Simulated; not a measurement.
# What PBE and PBE0 cost for B5H3

B5H3 has 8 atoms, and is taken here with a charge of −1 and with spin multiplicity 2. A run at the PBE0-D4/def2-TZVPD level (212 basis functions) finished in 4.0 s, on 4 threads of an Intel Xeon at 2.7 GHz, building on an earlier run. Every run below took under ten seconds.

Neighbour distances: B–B 1.55 to 1.82 Å, B–H 1.20 to 1.21 Å. Single points, computed with an electronic-structure code. Settings: def2-TZVPD (212 functions); unrestricted; no search from other starts; started from an earlier run. Each one ran with 4 threads of an Intel Xeon at 2.7 GHz.
- PBE-D4: 2.9 s; energy −125.82700 hartree
- r²SCAN-D4: 5.5 s; energy −125.94644 hartree
- PBE0-D4: 4.0 s; energy −125.84881 hartree

No ratio to PBE-D4 is drawn for r²SCAN-D4 or PBE0-D4, because of a start from an earlier run. The highest filled level lies above zero in at least one run, where the extra charge is then held only by the finite basis.

The PBE0-D4 run was launched with `dft run in.yaml --threads 4 --pin off --events-out ev --progress --plain --max-ram 3916MiB`.

Times are wall-clock times, each measured once on a host shared with other jobs, which makes it rough. The times of the program are those of a development build of December 2026. The results hold for the settings shown, and need not be converged.
